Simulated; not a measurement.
# What BLYP and B3LYP cost for C2H6ClF2NSi

C2H6ClF2NSi has 13 atoms, and is taken here as neutral and with spin multiplicity 1. A geometry optimisation at the B3LYP/6-31G* level (125 basis functions) needed 32 s, on 4 threads of an Arm Neoverse V2. Every run below took under a minute.

Neighbour distances at the start include: Si–Cl 2.13 Å, Si–F 1.59 Å, Si–N 1.82 Å, C–N 1.47 Å. Geometry optimisation, computed with an electronic-structure code. Settings: 6-31G* (125 functions). B3LYP took 32 s on 4 threads of an Arm Neoverse V2. Result: energy −1084.15092 hartree, dipole 3.02 D.

Neighbour distances at the start include: Si–Cl 2.13 Å, Si–F 1.59 Å, Si–N 1.82 Å, C–N 1.47 Å. Geometry optimisation, run with an electronic-structure code. Settings: STO-3G (49 functions). BLYP-D4 took 52 s on 1 thread of an Arm Neoverse V1. Result: energy −1070.92470 hartree, dipole 3.09 D.

The B3LYP/6-31G* run was launched with `dft run input.yaml --threads 4 --pin off --max-ram 5120MiB --backend cpu --events-out ev --progress --plain --runs-dir out`.

Each time is the wall time of a single run on a host shared with other jobs, which makes it rough. The program was a development build of December 2026, and later builds may differ in speed. Unless noted, its times include a search for a lower state from other starts. The results hold for the settings shown, and need not be converged.
